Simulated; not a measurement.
# Timings for C6H24Ga3N3: PBE, PBE0 and more

C6H24Ga3N3 has 36 atoms, and is taken here with a charge of +1 and with spin multiplicity 2. A run at the PBE0-D4/def2-TZVP level (567 basis functions) finished in 11 s, on one NVIDIA H100 GPU and 2 threads of an AMD EPYC 7R13 (Zen 3).

Neighbour distances: Ga–N 2.03 to 2.04 Å, Ga–C 1.99 to 2.00 Å, N–H 1.03 Å, C–H 1.11 Å. Single points, computed with an electronic-structure code. Settings: def2-TZVP (567 functions); unrestricted; no search from other starts; density fitting. Each one ran with one NVIDIA H100 GPU and 2 threads of an AMD EPYC 7R13 (Zen 3).
- PBE-D4 (started from an earlier run): 8.5 s; energy −6180.57320 hartree
- B97M-V (started from an earlier run): 16 s; energy −6180.83331 hartree
- PBE0-D4: 11 s; energy −6180.73265 hartree

No ratio to PBE-D4 is drawn for B97M-V or PBE0-D4, because of different settings or a start from an earlier run.

The PBE0-D4 run was launched with `dft run in.yaml --threads 2 --pin off --events-out ev --progress --plain --max-ram 32768MiB --backend cuda --devices 0, --max-vram 18GiB`.

Times are wall-clock times, each measured once on a shared host, where other jobs can slow it. Other jobs may have used the GPU too. The times of the program are those of a development build of December 2026. The results hold for the settings shown, and need not be converged.
